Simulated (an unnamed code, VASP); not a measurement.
# How long does HSE06 take for Si32C31P?

The system is a supercell of composition Si32C31P with a charge of +1 per cell. A run at the HSE06 level (64 atoms, 1×1×1 k mesh) finished in 15 min in VASP, with 1 MPI rank on an Intel Xeon.

Cell: 64 atoms, edges of 8.714 Å, angles of 90°, 10.34 Å³ per atom. Single points with forces and populations, computed with the unnamed code. Settings: no spin polarisation.

| Method | Basis | k mesh | Gap (eV) | Largest force (eV/Å) | Hardware | Notes |
| --- | --- | --- | --- | --- | --- | --- |
| PBE | PAW, 420 eV | 1×1×1 shifted | 2.21 | 0.039 | 1 × NVIDIA H100 + 2 threads, AMD EPYC 7R13 (Zen 3) | symmetry off; also analysis of states |
| PBEsol | PAW, 420 eV | 3×3×3 | 0.96 | 0.093 | 1 × NVIDIA H100 + 2 threads, AMD EPYC 7R13 (Zen 3) |  |
| r²SCAN | PAW, 500 eV | 1×1×1 shifted | 2.61 | 0.161 | 1 × NVIDIA H100 + 4 threads, AMD EPYC 7R13 (Zen 3) | symmetry off; also fields on a grid and analysis of states |

No ratio to PBE is drawn for r²SCAN, since the runs differ in hardware and settings.

The cell is the same as above. Single points with forces and stress, run with VASP 6.6.1. Settings: plane waves to 520 eV with PAW (C, P, Si); a 1×1×1 k mesh; no spin polarisation. Each one ran with 1 MPI rank on an Intel Xeon.

| Method | Largest force (eV/Å) | Wall time | Notes |
| --- | --- | --- | --- |
| PBEsol | 0.146 | 3.8 min | also fields on a grid |
| HSE06 | 0.243 | 15 min | PRECFOCK = Fast |

No ratio is drawn from the two times, since the runs differ in settings. The time of HSE06 includes a first step with PBE, which took 3.0 min.

Each step of the HSE06 run was launched with `mpirun -np 1 vasp_gam > vasp.out`.

Each time is the wall time of a single run on a host shared with other jobs, which makes it rough. Gaps lie between the cell's highest filled and lowest empty level on the k mesh. The 1×1×1 mesh is coarse, and a denser one would cost more. Results belong to these settings; their convergence is not shown here.
